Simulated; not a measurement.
# How long does r²SCAN take for CH6AlClN?

CH6AlClN has 10 atoms, and is taken here as neutral and with spin multiplicity 2. A run at the r²SCAN-D4/def2-SVP level (94 basis functions) needed 3.9 s, on 2 threads of an Arm Neoverse V1.

Neighbour distances include: Al–Cl 2.04 Å, Al–N 1.86 Å, C–N 1.23 Å, Al–H 1.55 to 1.60 Å. No bond of normal length joins CH4AlClN, H and H, which come within 0.81 Å. Single points, computed with an electronic-structure code. Settings: unrestricted. Hardware for each run: 2 threads of an Arm Neoverse V1.
- r²SCAN-D4 (def2-SVP, 94 functions; no search from other starts): 3.9 s; energy −798.65130 hartree
- HF (STO-3G, 34 functions): 0.20 s; energy −788.19617 hartree

No cost ratio is given, since the runs differ in settings. ⟨S²⟩ of the unrestricted determinant reaches 1.04, against 0.75 for a pure spin state.

The r²SCAN-D4/def2-SVP run was launched with `dft run input.yaml --threads 2 --pin off --max-ram 4350MiB --events-out events.jsonl --progress --plain --runs-dir runs`.

Times are wall-clock times, each measured once on a host shared with other jobs, which makes it rough. The times of the program are those of a development build of December 2026. Unless noted, its times include a search for a lower state from other starts. Results belong to these settings; their convergence is not shown here.
